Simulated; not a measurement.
Timings for Ge2H: PBE, CCSD(T) and more

Ge2H has 3 atoms, and is taken here with a charge of −1 and with spin multiplicity 1. A run at the CCSD(T)/def2-TZVPPD level (125 basis functions) finished in 7.5 s, on 4 threads of an AMD EPYC 7R43 (Zen 3), building on an earlier run. Every run below took under ten seconds.

Neighbour distances: Ge–Ge 2.19 Å, Ge–H 1.58 Å. Single points, computed with an electronic-structure code. Settings: no search from other starts; started from an earlier run. Each run used 4 threads of an AMD EPYC 7R43 (Zen 3).

Method      Basis                        Energy (hartree)  Correlation energy (hartree)  HOMO–LUMO gap (eV)  Wall time  Notes
LDA         def2-TZVPD (117 functions)   −4148.29917       –                             2.35                0.91 s
PBE-D4      def2-TZVPD (117 functions)   −4153.98768       –                             2.37                1.4 s
r²SCAN-D4   def2-TZVPD (117 functions)   −4154.59056       –                             2.70                2.3 s
B3LYP-D4    def2-TZVPD (117 functions)   −4154.70715       –                             3.37                2.2 s
LC-ωPBE     def2-TZVPD (117 functions)   −4154.02270       –                             7.50                2.1 s
r²SCAN0-D4  def2-TZVPD (117 functions)   −4154.54633       –                             3.94                3.0 s
MP2         def2-TZVPD (117 functions)   −4151.78189       −0.50821                      –                   2.1 s      18 frozen orbitals
RPA@PBE     def2-TZVPD (117 functions)   −4151.98762       −0.76202                      –                   2.4 s      18 frozen orbitals
CCSD(T)     def2-TZVPPD (125 functions)  −4151.81035       −0.53657                      –                   7.5 s      18 frozen orbitals

No ratio to PBE-D4/def2-TZVPD is drawn for the higher levels, because of different settings or a start from an earlier run. The highest filled level lies above zero in at least one run, where the extra charge is then held only by the finite basis.

The CCSD(T)/def2-TZVPPD run was launched with:
    dft run in.yaml --threads 4 --pin off --events-out ev --progress --plain --max-ram 3916MiB

Times are wall-clock times, each measured once on a shared host, where other jobs can slow it. The program was a development build of December 2026, and later builds may differ in speed. Results belong to these settings; their convergence is not shown here.
